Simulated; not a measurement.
# Timings for BSnNH3: HF and r²SCAN

BSnNH3 has 6 atoms, and is taken here with a charge of −1 and with spin multiplicity 1. A run at the r²SCAN-D4/def2-SVPD level (96 basis functions) needed 5.1 s, on 1 thread of an AMD EPYC (Zen 3). Every run below took under ten seconds.

Neighbour distances: Sn–N 2.13 Å, B–N 1.25 Å, B–H 1.15 Å. No bond of normal length joins BSnNH, H and H, which come within 2.17 Å. Single points, run with an electronic-structure code. Each run used 1 thread of an AMD EPYC (Zen 3).
- r²SCAN-D4 (def2-SVPD, 96 functions; no search from other starts; core potential): 5.1 s; energy −295.67778 hartree
- HF (STO-3G, 40 functions): 1.5 s; energy −6042.92288 hartree

No ratio is drawn from the two times, since the runs differ in settings.

The r²SCAN-D4/def2-SVPD run was launched with `dft run input.yaml --threads 1 --pin off --max-ram 2610MiB --events-out events.jsonl --progress --plain --runs-dir runs`.

Times are wall-clock times, each measured once on a shared host, where other jobs can slow it. The program was a development build of December 2026, and later builds may differ in speed. Unless noted, its times include a search for a lower state from other starts. The results hold for the settings shown, and need not be converged.
